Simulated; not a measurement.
The cost of calculations on AlSnH5S

AlSnH5S (SMILES [AlH3-][SnH+][SH]) has 8 atoms, and is taken here as neutral and with spin multiplicity 1. A run at the r²SCAN-D4/def2-SVP level (87 basis functions) took 1.8 s, on 2 threads of an Arm Neoverse V1. Every run below took under ten seconds.

Neighbour distances include: Sn–S 2.41 Å, Al–Sn 2.85 Å, Sn–H 1.86 Å, S–H 1.32 Å. Single points, computed with an electronic-structure code. Hardware for each run: 2 threads of an Arm Neoverse V1.

Method     Basis                    Energy (hartree)  Wall time  Notes
r²SCAN-D4  def2-SVP (87 functions)  −857.72891        1.8 s      no search from other starts; core potential
HF         STO-3G (50 functions)    −6598.34966       0.40 s

No cost ratio is given, since the runs differ in settings.

The r²SCAN-D4/def2-SVP run was launched with:
    dft run input.yaml --threads 2 --pin off --max-ram 4350MiB --events-out events.jsonl --progress --plain --runs-dir runs

Times are wall-clock times, each measured once on a shared host, where other jobs can slow it. The times of the program are those of a development build of December 2026. Unless noted, its times include a search for a lower state from other starts. The results hold for the settings shown, and need not be converged.
